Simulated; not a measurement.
# CH8Sn at 2 levels of theory: results, times and hardware

CH8Sn has 10 atoms, and is taken here as neutral and with spin multiplicity 1. A geometry optimisation at the PBE0-D4/def2-SVP level (80 basis functions) took 48 s, on 1 thread of an Arm Neoverse V1.

Neighbour distances at the start: Sn–H 1.71 to 1.73 Å, C–H 1.10 to 1.11 Å. No bond of normal length joins SnH4 and CH4, which come within 1.87 Å. Geometry optimisation, run with an electronic-structure code. Settings: def2-SVP (80 functions); core potential. PBE0-D4 took 48 s on 1 thread of an Arm Neoverse V1. Result: energy −257.08643 hartree, dipole 0.12 D.

Neighbour distances at the start: Sn–H 1.72 to 1.73 Å, C–H 1.10 Å. No bond of normal length joins SnH4 and CH4, which come within 1.87 Å. Geometry optimisation, computed with an electronic-structure code. Settings: def2-mTZVP (79 functions); core potential. PBE took 14 s on 1 thread of an Intel Xeon 6975P-C (Granite Rapids). Result: energy −257.09809 hartree, dipole 0.05 D.

The PBE0-D4/def2-SVP run was launched with `dft run input.yaml --threads 1 --pin off --max-ram 2048MiB --backend cpu --events-out ev --progress --plain --runs-dir out`.

Each time is the wall time of a single run on a host shared with other jobs, which makes it rough. The program was a development build of December 2026, and later builds may differ in speed. Unless noted, its times include a search for a lower state from other starts. The results hold for the settings shown, and need not be converged.
